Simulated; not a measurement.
# C3H5NSSi at 2 levels of theory: results, times and hardware

C3H5NSSi has 11 atoms, and is taken here with a charge of −1 and with spin multiplicity 2. A run at the PBE-QIDH/def2-SVPD level (171 basis functions) finished in 12 s, on 4 threads of an Arm Neoverse V1. Every run below took under a minute.

Neighbour distances include: Si–S 2.13 Å, C–S 1.84 Å, Si–N 1.74 Å, C–N 1.33 to 1.46 Å. Single point, computed with an electronic-structure code. Settings: def2-SVPD (171 functions); unrestricted; density fitting. PBE-QIDH (14 frozen orbitals) took 12 s on 4 threads of an Arm Neoverse V1. Result: energy −858.63198 hartree.

Another geometry was used too. Neighbour distances include: Si–S 2.17 Å, C–S 1.87 Å, Si–N 1.79 Å, C–N 1.30 to 1.42 Å. The geometry need not be a minimum. Single point, run with an electronic-structure code. Settings: def2-TZVP (228 functions); unrestricted. ωB97X took 43 s on 4 threads of an Arm Neoverse V1. Result: energy −859.69075 hartree.

The PBE-QIDH/def2-SVPD run was launched with `dft run in.yaml --threads 4 --pin off --events-out ev --progress --plain --max-ram 10444MiB`.

Times are wall-clock times, each measured once on a shared host, where other jobs can slow it. The program was a development build of December 2026, and later builds may differ in speed. Unless noted, its times include a search for a lower state from other starts. The results hold for the settings shown, and need not be converged.
